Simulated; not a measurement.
# How long does CCSD(T) take for Pd2S2?

Pd2S2 has 4 atoms, and is taken here as neutral and with spin multiplicity 1. A run at the CCSD(T)/def2-TZVP level (154 basis functions) took 92 s, on 4 threads of an Arm Neoverse V1, building on an earlier run. Every run below took under five minutes.

Neighbour distances: Pd–Pd 2.59 Å, Pd–S 2.22 Å, S–S 2.06 Å. Single points, computed with an electronic-structure code. Settings: def2-TZVP (154 functions); no search from other starts; core potential; started from an earlier run. Each run used 4 threads of an Arm Neoverse V1.
- PBE-D4 (also forces): 2.2 s; energy −1052.00383 hartree, dipole 3.71 D
- r²SCAN-D4: 5.0 s; energy −1052.31753 hartree, HOMO–LUMO gap 0.13 eV
- HSE06-D4: 2.9 s; energy −1051.96406 hartree, HOMO–LUMO gap 1.01 eV
- PBE0-D4: 2.6 s; energy −1051.97923 hartree, HOMO–LUMO gap 1.76 eV
- ωB97M-V: 26 s; energy −1052.06735 hartree, HOMO–LUMO gap 5.68 eV
- CCSD(T) (10 frozen orbitals): 92 s; energy −1050.52442 hartree, correlation energy −1.37553 hartree

No ratio to PBE-D4 is drawn for the higher levels, since the runs differ in settings.

The CCSD(T) run was launched with `dft run in.yaml --threads 4 --pin off --events-out ev --progress --plain --max-ram 3916MiB`.

Each time is the wall time of a single run on a host shared with other jobs, which makes it rough. The program was a development build of December 2026, and later builds may differ in speed. The results hold for the settings shown, and need not be converged.
